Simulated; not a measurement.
# How long does HSE06 take for Cu3O4?

Cu3O4 has 7 atoms, and is taken here with a charge of +1 and with spin multiplicity 3, which need not be its ground state. A run at the HSE06-D4/def2-TZVP level (259 basis functions) needed 31 s, on 4 threads of an Arm Neoverse V1, building on an earlier run. Every run below took under five minutes.

Neighbour distances: Cu–Cu 2.56 Å, Cu–O 1.79 to 1.88 Å, O–O 1.35 Å. Single points, computed with an electronic-structure code. Settings: def2-TZVP (259 functions); unrestricted; no search from other starts. Each one ran with 4 threads of an Arm Neoverse V1.
- PBE-D4 (started from an earlier run): 47 s; energy −5221.22474 hartree
- HSE06-D4 (started from an earlier run): 31 s; energy −5221.10937 hartree
- PBE0-D4: 2.8 min; energy −5221.13000 hartree

No ratio to PBE-D4 is drawn for HSE06-D4 or PBE0-D4, because of different settings or a start from an earlier run. ⟨S²⟩ of the unrestricted determinant reaches 2.98, against 2.00 for a pure spin state.

The HSE06-D4 run was launched with `dft run in.yaml --threads 4 --pin off --events-out ev --progress --plain --max-ram 4787MiB`.

Each time is the wall time of a single run on a shared host, where other jobs can slow it. The program was a development build of December 2026, and later builds may differ in speed. Results belong to these settings; their convergence is not shown here.
